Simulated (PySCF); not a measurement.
Timings for C3H12B2O2Si: KT3 and PBE0

C3H12B2O2Si (SMILES BOBO[Si](C)(C)C) has 20 atoms, and is taken here as neutral and with spin multiplicity 1. An NMR calculation at the PBE0/pcSseg-1 level (203 basis functions) needed 31 s in PySCF, on 1 thread of an Arm Neoverse V1. Every run below took under a minute.

Neighbour distances include: Si–O 1.69 Å, Si–C 1.87 Å, B–O 1.33 to 1.35 Å, C–H 1.10 Å. NMR calculations, run with PySCF 2.14.0 (with in-house routines). Settings: pcSseg-1 (203 functions); density fitting. Each run used 1 thread of an Arm Neoverse V1.

Method  Mean C shielding (ppm)  Mean H shielding (ppm)  HOMO–LUMO gap (eV)  Wall time  Notes
KT3     181.5                   29.90                   5.48                48 s
PBE0    184.4                   29.76                   7.63                31 s       continuum solvent, water

No cost ratio is given, since the runs differ in settings.

Times are wall-clock times, each measured once on a shared host, where other jobs can slow it. Results belong to these settings; their convergence is not shown here.
